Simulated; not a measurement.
How long does CCSDT(Q) take for GaGePH?

GaGePH has 4 atoms, and is taken here as neutral and with spin multiplicity 2. A run at the CCSDT(Q)/cc-pVDZ level (77 basis functions) took 3.7 min, on 1 thread of an Arm Neoverse V1.

Neighbour distances: Ge–P 2.46 Å, Ga–P 2.48 Å, P–H 1.43 Å. Single points, computed with an electronic-structure code. Settings: cc-pVDZ (77 functions); unrestricted. Hardware for each run: 1 thread of an Arm Neoverse V1.

Method     Energy (hartree)  Correlation energy (hartree)  Dipole (D)  Wall time  Notes
PBE        −4342.96374       –                             –           12 s
r²SCAN     −4343.66426       –                             1.98        25 s       also forces
HF         −4339.85164       –                             –           21 s
B3LYP      −4343.83913       –                             –           13 s
BHLYP      −4343.67103       –                             –           11 s
CAM-B3LYP  −4343.95239       –                             –           14 s
B2PLYP     −4342.75369       –                             –           14 s       33 frozen orbitals
RPA@PBE    −4340.23226       −0.43149                      –           18 s       33 frozen orbitals
CCSD(T)    −4340.12725       −0.27561                      –           68 s       33 frozen orbitals; also forces
CCSDT(Q)   −4340.13049       −0.27885                      –           3.7 min    33 frozen orbitals

No ratio to PBE is drawn for the higher levels, because of different settings or searches for a lower state. CCSDT(Q) lies 3.24 millihartree below CCSD(T).

The CCSDT(Q) run was launched with:
    dft run in.yaml --threads 1 --pin off --events-out ev --progress --plain --max-ram 2393MiB

Each time is the wall time of a single run on a host shared with other jobs, which makes it rough. The times of the program are those of a development build of December 2026. Unless noted, its times include a search for a lower state from other starts. The results hold for the settings shown, and need not be converged.
